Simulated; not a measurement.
Timings for MgSe: PBE, full CI and more

MgSe has 2 atoms, and is taken here with a charge of +1 and with spin multiplicity 6, which need not be its ground state. A run at the full CI/cc-pVDZ level (45 basis functions) took 70 s, on 1 thread of an Arm Neoverse V2.

Neighbour distances: Mg–Se 2.86 Å. Single points, run with an electronic-structure code. Settings: cc-pVDZ (45 functions). Hardware for each run: 1 thread of an Arm Neoverse V2.

Method          Energy (hartree)  Correlation energy (hartree)  Wall time  Notes
PBE             −2600.55457       –                             2.8 s      unrestricted
r²SCAN          −2601.00119       –                             8.5 s      unrestricted; also forces
HF              −2598.97870       –                             1.0 s      unrestricted
B3LYP           −2601.08702       –                             3.1 s      unrestricted
ωB97M-V         −2600.88518       –                             15 s       unrestricted; also forces
ωB97X-V         −2600.76808       –                             10 s       unrestricted
PBE-QIDH        −2600.19927       –                             2.2 s      19 frozen orbitals; unrestricted
RPA@PBE         −2599.11221       −0.14566                      4.7 s      19 frozen orbitals; unrestricted
SC-NEVPT2(7,8)  −2599.04353       –                             4.3 s      frozen core; restricted open-shell; density fitting; also forces
CCSD(T)         −2599.05863       −0.07993                      2.6 s      19 frozen orbitals; unrestricted; also forces
CCSDT(Q)        −2599.05891       −0.08020                      5.0 s      19 frozen orbitals; unrestricted
full CI         −2599.05824       –                             70 s       19 frozen orbitals; restricted open-shell

No ratio to PBE is drawn for the higher levels, because of different settings or searches for a lower state. CCSDT(Q) lies 0.28 millihartree below CCSD(T).

The full CI run was launched with:
    dft run in.yaml --threads 1 --pin off --events-out ev --progress --plain --max-ram 2393MiB

Each time is the wall time of a single run on a shared host, where other jobs can slow it. The program was a development build of December 2026, and later builds may differ in speed. Unless noted, its times include a search for a lower state from other starts. Results belong to these settings; their convergence is not shown here.
